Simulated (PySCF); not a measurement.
# How long does PBE0 take for C2H5FGeS2?

C2H5FGeS2 (SMILES [F][GeH]1[S]CC[S]1) has 11 atoms, and is taken here as neutral and with spin multiplicity 1. An NMR calculation at the PBE0/6-311G** level (180 basis functions) finished in 24 s in PySCF, on 1 thread of an Arm Neoverse V2.

Neighbour distances include: Ge–S 2.23 Å, Ge–F 1.78 Å, C–S 1.84 Å, C–C 1.51 Å. NMR calculations, computed with PySCF 2.14.0 (with in-house routines). Settings: 6-311G** (180 functions); density fitting. Hardware for each run: 1 thread of an Arm Neoverse V2.
- LDA (continuum solvent, cyclohexane): 11 s; mean C shielding 138.8 ppm, mean H shielding 27.26 ppm, HOMO–LUMO gap 4.31 eV
- PBE0 (also field gradients): 24 s; mean C shielding 147.4 ppm, mean H shielding 28.12 ppm, HOMO–LUMO gap 6.53 eV

No cost ratio is given, since the runs differ in settings.

Each time is the wall time of a single run on a host shared with other jobs, which makes it rough. The results hold for the settings shown, and need not be converged.
